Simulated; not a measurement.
Timings for Si2NH8OCl3: PBE, CCSD(T) and more

Si2NH8OCl3 has 15 atoms, and is taken here as neutral and with spin multiplicity 1. A run at the CCSD(T)/def2-TZVPP level (384 basis functions) finished in 8.5 s, on one NVIDIA H100 GPU and 4 threads of an AMD EPYC 7R13 (Zen 3). Every run below took under ten seconds.

Neighbour distances include: Si–Cl 2.08 to 2.15 Å, Si–Si 2.34 Å, Si–N 2.09 Å, Si–H 1.48 to 1.49 Å. No bond of normal length joins Si2NH6Cl3 and H2O, which come within 1.93 Å. The geometry need not be a minimum. Single points, computed with an electronic-structure code.

Method     Basis                       Energy (hartree)  Correlation energy (hartree)  HOMO–LUMO gap (eV)  Wall time  Hardware                                            Notes
BLYP-D4    def2-TZVPP (384 functions)  −2094.63527       –                             –                   2.4 s      1 × NVIDIA H100 + 4 threads, AMD EPYC 7R13 (Zen 3)
PBE-D4     def2-TZVPP (384 functions)  −2093.66625       –                             –                   2.1 s      1 × NVIDIA H100 + 4 threads, AMD EPYC 7R13 (Zen 3)
B97M-V     def2-TZVPP (384 functions)  −2094.13336       –                             –                   3.3 s      1 × NVIDIA H100 + 4 threads, AMD EPYC 7R13 (Zen 3)
r²SCAN-D4  def2-TZVPP (384 functions)  −2094.46311       –                             –                   2.6 s      1 × NVIDIA H100 + 4 threads, AMD EPYC 7R13 (Zen 3)
HF         STO-3G (63 functions)       −2067.30841       –                             –                   0.35 s     4 threads, AMD EPYC 7R13 (Zen 3)
B3LYP-D4   def2-TZVPP (384 functions)  −2094.78256       –                             –                   1.9 s      1 × NVIDIA H100 + 4 threads, AMD EPYC 7R13 (Zen 3)
PBE0-D4    def2-TZVPP (384 functions)  −2093.84016       –                             7.15                2.5 s      1 × NVIDIA H100 + 4 threads, AMD EPYC 7R13 (Zen 3)
ωB97M-V    def2-TZVPP (384 functions)  −2094.50387       –                             –                   2.7 s      1 × NVIDIA H100 + 4 threads, AMD EPYC 7R13 (Zen 3)
PBE-QIDH   def2-TZVPP (384 functions)  −2093.39392       –                             –                   3.0 s      1 × NVIDIA H100 + 4 threads, AMD EPYC 7R13 (Zen 3)  27 frozen orbitals
MP2        def2-QZVPP (704 functions)  −2092.11734       −1.44673                      –                   3.7 s      1 × NVIDIA H100 + 4 threads, AMD EPYC 7R13 (Zen 3)  27 frozen orbitals
RPA@PBE    def2-TZVPP (384 functions)  −2092.70833       −2.19329                      –                   2.9 s      1 × NVIDIA H100 + 4 threads, AMD EPYC 7R13 (Zen 3)  27 frozen orbitals
CCSD(T)    def2-TZVPP (384 functions)  −2092.07713       −1.46840                      –                   8.5 s      1 × NVIDIA H100 + 4 threads, AMD EPYC 7R13 (Zen 3)  27 frozen orbitals

No ratio to PBE-D4/def2-TZVPP is drawn for the higher levels, because of different settings or a GPU on a shared host.

The CCSD(T)/def2-TZVPP run was launched with:
    dft run in.yaml --threads 4 --pin off --events-out ev --progress --plain --max-ram 66560MiB --backend cuda --devices 0, --max-vram 37GiB

Times are wall-clock times, each measured once on a host shared with other jobs, which makes it rough. Other jobs may have used the GPU too. The times of the program are those of a development build of December 2026. Unless noted, its times include a search for a lower state from other starts. Results belong to these settings; their convergence is not shown here.
